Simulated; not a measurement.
# Nb3Si2O: results and run times by method

The system is a crystal of composition Nb3Si2O. A run at the r²SCAN level (12 atoms, 12×12×2 k mesh) took 23 s, on 1 thread of an Intel Xeon 6975P-C (Granite Rapids). Every run below took under a minute.

Cell: 12 atoms, space group P6_3/mmc, edges of 2.879, 2.879 and 23.936 Å, angles of 90°, 90° and 120°, 14.32 Å³ per atom. Single points with forces and stress, computed with an electronic-structure code. Settings: no spin polarisation. Each run used 1 thread of an Intel Xeon 6975P-C (Granite Rapids).

| Method | Basis | k mesh | Gap (eV) | Pressure (GPa) | Largest force (eV/Å) | Wall time |
| --- | --- | --- | --- | --- | --- | --- |
| PBE | PAW, 420 eV | 12×12×1 | none | 0.1 | 0.011 | 5.9 s |
| r²SCAN | PAW, 500 eV | 12×12×2 | none | −2.3 | 0.055 | 23 s |

No cost ratio is given, since the runs differ in settings.

The r²SCAN run was launched with `dft run input.yaml --threads 1 --pin off --max-ram 2560MiB --backend cpu --events-out ev --progress --plain --runs-dir out`.

Each time is the wall time of a single run on a host shared with other jobs, which makes it rough. The program was a development build of December 2026, and later builds may differ in speed. Results belong to these settings; their convergence is not shown here.
